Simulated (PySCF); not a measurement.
# C8H18O: results and run times by method

C8H18O (SMILES CCC(C)(C)OC(C)C) has 27 atoms, and is taken here as neutral and with spin multiplicity 1. A run at the B3LYP/def2-SVP level (216 basis functions) finished in 14 s in PySCF, on 1 thread of an AMD EPYC 9R45 (Zen 5). Every run below took under a minute.

Neighbour distances: C–O 1.42 to 1.43 Å, C–C 1.52 to 1.54 Å, C–H 1.09 to 1.10 Å. NMR calculation, computed with PySCF 2.14.0 (with in-house routines). Settings: pcSseg-1 (243 functions); density fitting; continuum solvent, chloroform. B97-2 took 35 s on 1 thread of an AMD EPYC 9R45 (Zen 5). Result: mean C shielding 149.0 ppm, mean H shielding 30.52 ppm, HOMO–LUMO gap 8.28 eV.

The geometry is the same as above. Single point, run with PySCF 2.14.0 (with in-house routines). Settings: def2-SVP (216 functions); density fitting; continuum solvent, chloroform. B3LYP took 14 s on 1 thread of an AMD EPYC 9R45 (Zen 5). Result: energy −390.63552 hartree, HOMO–LUMO gap 8.09 eV, dipole 1.50 D.

Times are wall-clock times, each measured once on a host shared with other jobs, which makes it rough. Results belong to these settings; their convergence is not shown here.
